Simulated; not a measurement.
# How long does CCSD(T) take for CaSi3?

CaSi3 has 4 atoms, and is taken here with a charge of −1 and with spin multiplicity 2. A run at the CCSD(T)/def2-TZVPPD level (180 basis functions) took 6.3 min, on 4 threads of an Arm Neoverse V1, building on an earlier run. Every run below took under ten minutes.

Neighbour distances: Ca–Si 2.86 Å, Si–Si 2.28 to 2.36 Å. Single points, run with an electronic-structure code. Settings: unrestricted; no search from other starts; started from an earlier run. Each one ran with 4 threads of an Arm Neoverse V1.

| Method | Basis | Energy (hartree) | Correlation energy (hartree) | Wall time | Notes |
| --- | --- | --- | --- | --- | --- |
| BLYP-D4 | def2-TZVPD (165 functions) | −1546.11158 | – | 4.2 s |  |
| revPBE-D4 | def2-TZVPD (165 functions) | −1545.83949 | – | 3.7 s |  |
| r²SCAN-D4 | def2-TZVPD (165 functions) | −1545.98039 | – | 11 s |  |
| HSE06-D4 | def2-TZVPD (165 functions) | −1545.53783 | – | 6.0 s |  |
| PBE0-D4 | def2-TZVPD (165 functions) | −1545.56475 | – | 6.0 s |  |
| r²SCAN0-D4 | def2-TZVPD (165 functions) | −1545.96288 | – | 17 s |  |
| MP2 | def2-TZVPD (165 functions) | −1544.08602 | −0.53849 | 4.3 s | 20 frozen orbitals |
| RPA@PBE | def2-TZVPD (165 functions) | −1544.39474 | −0.90334 | 5.5 s | 20 frozen orbitals |
| CCSD(T) | def2-TZVPPD (180 functions) | −1544.15810 | −0.61048 | 6.3 min | 20 frozen orbitals |

No ratio to BLYP-D4/def2-TZVPD is drawn for the higher levels, because of different settings or a start from an earlier run. The highest filled level lies above zero in at least one run, where the extra charge is then held only by the finite basis.

The CCSD(T)/def2-TZVPPD run was launched with `dft run in.yaml --threads 4 --pin off --events-out ev --progress --plain --max-ram 3916MiB`.

Times are wall-clock times, each measured once on a host shared with other jobs, which makes it rough. The program was a development build of December 2026, and later builds may differ in speed. The results hold for the settings shown, and need not be converged.
